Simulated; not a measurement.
Timings for C6H7BO: MP2 and CCSD(T)

C6H7BO (SMILES BC1C=CC=C1C=O) has 15 atoms, and is taken here as neutral and with spin multiplicity 1. A run at the CCSD(T)/def2-SVP level (147 basis functions) took 89 s, on 2 threads of an Arm Neoverse V1. Every run below took under five minutes.

Neighbour distances include: C–O 1.21 Å, C–C 1.38 to 1.49 Å, B–C 1.62 Å, C–H 1.09 to 1.12 Å. Single points, computed with an electronic-structure code. Hardware for each run: 2 threads of an Arm Neoverse V1.

Method   Basis                       Energy (hartree)  Correlation energy (hartree)  Wall time  Notes
MP2      def2-TZVPP (346 functions)  −332.17625        −1.29174                      24 s       8 frozen orbitals
CCSD(T)  def2-SVP (147 functions)    −331.66991        −1.15403                      89 s       8 frozen orbitals

No ratio is drawn from the two times, since the runs differ in settings.

The CCSD(T)/def2-SVP run was launched with:
    dft run input.yaml --threads 2 --pin off --max-ram 5220MiB --events-out events.jsonl --progress --plain --runs-dir runs

Times are wall-clock times, each measured once on a host shared with other jobs, which makes it rough. The program was a development build of December 2026, and later builds may differ in speed. Unless noted, its times include a search for a lower state from other starts. The results hold for the settings shown, and need not be converged.
